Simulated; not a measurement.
# Timings for C3H6FGa: PBE, CCSD(T) and more

C3H6FGa has 11 atoms, and is taken here as neutral and with spin multiplicity 1. A run at the CCSD(T)/def2-TZVPP level (256 basis functions) needed 4.6 min, on 4 threads of an Arm Neoverse V1. Every run below took under five minutes.

Neighbour distances: Ga–F 1.75 Å, Ga–C 1.99 to 2.43 Å, C–C 1.55 Å, C–H 1.09 Å. Single points, run with an electronic-structure code. Each run used 4 threads of an Arm Neoverse V1.

| Method | Basis | Energy (hartree) | Correlation energy (hartree) | HOMO–LUMO gap (eV) | Dipole (D) | Wall time | Notes |
| --- | --- | --- | --- | --- | --- | --- | --- |
| PBE-D4 | def2-TZVPP (256 functions) | −2142.18844 | – | 4.40 | 2.22 | 3.1 s | also forces |
| r²SCAN-D4 | def2-TZVPP (256 functions) | −2142.60734 | – | 4.90 | 2.24 | 6.5 s | also forces |
| PBE0-D4 | def2-TZVPP (256 functions) | −2142.24349 | – | 6.40 | – | 3.8 s |  |
| ωB97M-V | def2-TZVPP (256 functions) | −2142.53782 | – | 10.26 | 2.13 | 14 s | also forces |
| ωB97X-V | def2-TZVPP (256 functions) | −2142.48646 | – | 10.64 | – | 9.5 s |  |
| B2PLYP | def2-TZVPP (256 functions) | −2142.20110 | – | – | – | 7.0 s | 13 frozen orbitals |
| MP2 | def2-QZVPP (497 functions) | −2141.22546 | −1.29830 | – | – | 32 s | 13 frozen orbitals |
| CCSD(T) | def2-TZVPP (256 functions) | −2140.93327 | −1.05600 | – | – | 4.6 min | 13 frozen orbitals |

On like hardware and at like settings, r²SCAN-D4/def2-TZVPP took about 2.1 times as long as PBE-D4/def2-TZVPP, and ωB97M-V/def2-TZVPP about 4.6 times. No ratio to PBE-D4/def2-TZVPP is drawn for the other higher levels, since the runs differ in settings.

The CCSD(T)/def2-TZVPP run was launched with `dft run in.yaml --threads 4 --pin off --events-out ev --progress --plain --max-ram 10444MiB`.

Times are wall-clock times, each measured once on a host shared with other jobs, which makes it rough. The times of the program are those of a development build of December 2026. Unless noted, its times include a search for a lower state from other starts. Results belong to these settings; their convergence is not shown here.
